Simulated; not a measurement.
# How long does r²SCAN take for BeGeP2?

The system is a crystal of composition BeGeP2. A relaxation of cell and atoms at the r²SCAN+rVV10 level (8 atoms, 6×6×6 k mesh) finished in 28 s, on 4 threads of an Arm Neoverse V2.

Starting cell: 8 atoms, space group I4/mcm, edges of 5.372 Å, angles of 107.2°, 107.2° and 114.1°, 14.84 Å³ per atom. Relaxation of cell and atoms, computed with an electronic-structure code. Further output: fields on a grid. Settings: plane waves to 500 eV with PAW; a 6×6×6 k mesh; no spin polarisation. r²SCAN+rVV10 took 28 s on 4 threads of an Arm Neoverse V2. Result: relaxed volume 15.66 Å³/atom, no gap.

Starting cell: 8 atoms, space group I4/mcm, edges of 5.704 Å, angles of 104.8°, 104.8° and 119.2°, 17.46 Å³ per atom. Relaxation of cell and atoms, computed with an electronic-structure code. Settings: plane waves to 420 eV with PAW; a 6×6×6 k mesh; no spin polarisation. PBEsol took 17 s on 4 threads of an Arm Neoverse V2. Result: relaxed volume 14.84 Å³/atom, no gap.

The r²SCAN+rVV10 run was launched with `dft run input.yaml --threads 4 --pin off --max-ram 4608MiB --backend cpu --events-out ev --progress --plain --runs-dir out`.

Each time is the wall time of a single run on a host shared with other jobs, which makes it rough. The program was a development build of December 2026, and later builds may differ in speed. The results hold for the settings shown, and need not be converged.
